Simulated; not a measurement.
Cs2Li3GaO4 at 2 levels of theory: results, times and hardware

The system is a crystal of composition Cs2Li3GaO4. A run at the r²SCAN level (20 atoms, 5×5×5 k mesh) took 2.8 min, on 1 thread of an Arm Neoverse V1. Every run below took under five minutes.

Cell: 20 atoms, space group Ibam, edges of 8.260 Å, angles of 144.1°, 104.4° and 86.7°, 15.49 Å³ per atom. Single points with forces, stress, populations and field gradients, run with an electronic-structure code. Settings: a 5×5×5 k mesh; no spin polarisation. Each one ran with 1 thread of an Arm Neoverse V1.

Method  Basis        Gap (eV)  Pressure (GPa)  Largest force (eV/Å)  Wall time  Notes
PBE     PAW, 420 eV  3.70      −0.3            0.075                 83 s
r²SCAN  PAW, 500 eV  4.37      −2.8            0.390                 2.8 min    also fields on a grid

No cost ratio is given, since the runs differ in settings.

The r²SCAN run was launched with:
    dft run input.yaml --threads 1 --pin off --max-ram 2560MiB --backend cpu --events-out ev --progress --plain --runs-dir out

Times are wall-clock times, each measured once on a shared host, where other jobs can slow it. The times of the program are those of a development build of December 2026. Gaps are read on the k mesh, which can miss the band edges. The results hold for the settings shown, and need not be converged.
